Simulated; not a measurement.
# The cost of calculations on Si2NHClF2

Si2NHClF2 has 7 atoms, and is taken here with a charge of +1 and with spin multiplicity 1. A run at the CCSD(T)/def2-SVP level (101 basis functions) finished in 18 s, on 1 thread of an Intel Xeon Platinum 8259CL (Cascade Lake). Every run below took under a minute.

Neighbour distances: Si–Cl 1.96 Å, Si–F 1.58 to 1.63 Å, Si–N 1.66 to 1.86 Å, N–H 1.03 Å. Single points, computed with an electronic-structure code. Each run used 1 thread of an Intel Xeon Platinum 8259CL (Cascade Lake).
- MP2 (def2-TZVPP, 233 functions; 18 frozen orbitals): 14 s; energy −1292.42721 hartree, correlation energy −1.07612 hartree
- CCSD(T) (def2-SVP, 101 functions; 18 frozen orbitals): 18 s; energy −1291.51888 hartree, correlation energy −0.87405 hartree

No cost ratio is given, since the runs differ in settings.

Another geometry was used too. Neighbour distances: Si–Cl 1.92 Å, Si–F 1.58 to 1.61 Å, Si–N 1.67 to 1.86 Å, N–H 1.02 Å. Single point, computed with an electronic-structure code. Settings: def2-SVP (101 functions); no search from other starts. r²SCAN-D4 took 3.3 s on 1 thread of an Intel Xeon Platinum 8259CL (Cascade Lake). Result: energy −1293.37880 hartree, HOMO–LUMO gap 3.81 eV.

The CCSD(T)/def2-SVP run was launched with `dft run input.yaml --threads 1 --pin off --max-ram 2610MiB --events-out events.jsonl --progress --plain --runs-dir runs`.

Times are wall-clock times, each measured once on a shared host, where other jobs can slow it. The program was a development build of December 2026, and later builds may differ in speed. Unless noted, its times include a search for a lower state from other starts. The results hold for the settings shown, and need not be converged.
